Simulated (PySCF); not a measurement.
# The cost of calculations on C5H10BNO2

C5H10BNO2 (SMILES CN=CC1CCOBO1) has 19 atoms, and is taken here as neutral and with spin multiplicity 1. An NMR calculation at the PBE0/pcSseg-1 level (203 basis functions) needed 66 s in PySCF, on 1 thread of an Arm Neoverse N1.

Neighbour distances include: C–O 1.41 Å, C–N 1.26 to 1.44 Å, B–O 1.36 Å, C–C 1.51 to 1.53 Å. NMR calculations, run with PySCF 2.14.0 (with in-house routines). Settings: pcSseg-1 (203 functions); density fitting. Hardware for each run: 1 thread of an Arm Neoverse N1.

| Method | Mean C shielding (ppm) | Mean H shielding (ppm) | HOMO–LUMO gap (eV) | Wall time | Notes |
| --- | --- | --- | --- | --- | --- |
| PBE | 104.3 | 27.32 | 4.25 | 80 s |  |
| PBE0 | 109.2 | 27.39 | 6.93 | 66 s | continuum solvent, chloroform; also field gradients |

No cost ratio is given, since the runs differ in settings.

Each time is the wall time of a single run on a host shared with other jobs, which makes it rough. Results belong to these settings; their convergence is not shown here.
